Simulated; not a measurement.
# What PBE and MP2 cost for Ge5SiH14

Ge5SiH14 has 20 atoms, and is taken here as neutral and with spin multiplicity 1. A run at the MP2/def2-SVP level (248 basis functions) needed 11 s, on 4 threads of an Intel Xeon Platinum 8488C (Sapphire Rapids), building on an earlier run. Every run below took under a minute.

Neighbour distances: Ge–Ge 2.42 Å, Ge–Si 2.38 to 2.39 Å, Ge–H 1.54 Å, Si–H 1.50 Å. Single points, computed with an electronic-structure code. Settings: no search from other starts. Each one ran with 4 threads of an Intel Xeon Platinum 8488C (Sapphire Rapids).

| Method | Basis | Energy (hartree) | Correlation energy (hartree) | HOMO–LUMO gap (eV) | Wall time | Notes |
| --- | --- | --- | --- | --- | --- | --- |
| BLYP-D4 | def2-TZVP (361 functions) | −10683.23305 | – | 5.35 | 6.0 s | started from an earlier run |
| PBE-D4 | def2-TZVP (361 functions) | −10681.22511 | – | 5.44 | 6.5 s | started from an earlier run |
| r²SCAN-D4 | def2-TZVP (361 functions) | −10682.89471 | – | 5.91 | 11 s | started from an earlier run |
| HF | 6-31G (176 functions) | −10672.11624 | – | 12.35 | 3.4 s |  |
| B3LYP-D4 | 6-31G (176 functions) | −10681.41390 | – | 6.93 | 5.5 s |  |
| PBE0-D4 | def2-TZVP (361 functions) | −10681.54329 | – | 7.22 | 18 s | started from an earlier run |
| MP2 | def2-SVP (248 functions) | −10673.80816 | −1.28448 | – | 11 s | 50 frozen orbitals; started from an earlier run |

On like hardware and at like settings, B3LYP-D4/6-31G took about 1.6 times as long as HF/6-31G. No ratio to HF/6-31G is drawn for PBE0-D4/def2-TZVP or MP2/def2-SVP, since the runs differ in settings.

The MP2/def2-SVP run was launched with `dft run in.yaml --threads 4 --pin off --events-out ev --progress --plain --max-ram 6963MiB`.

Each time is the wall time of a single run on a host shared with other jobs, which makes it rough. The program was a development build of December 2026, and later builds may differ in speed. The results hold for the settings shown, and need not be converged.
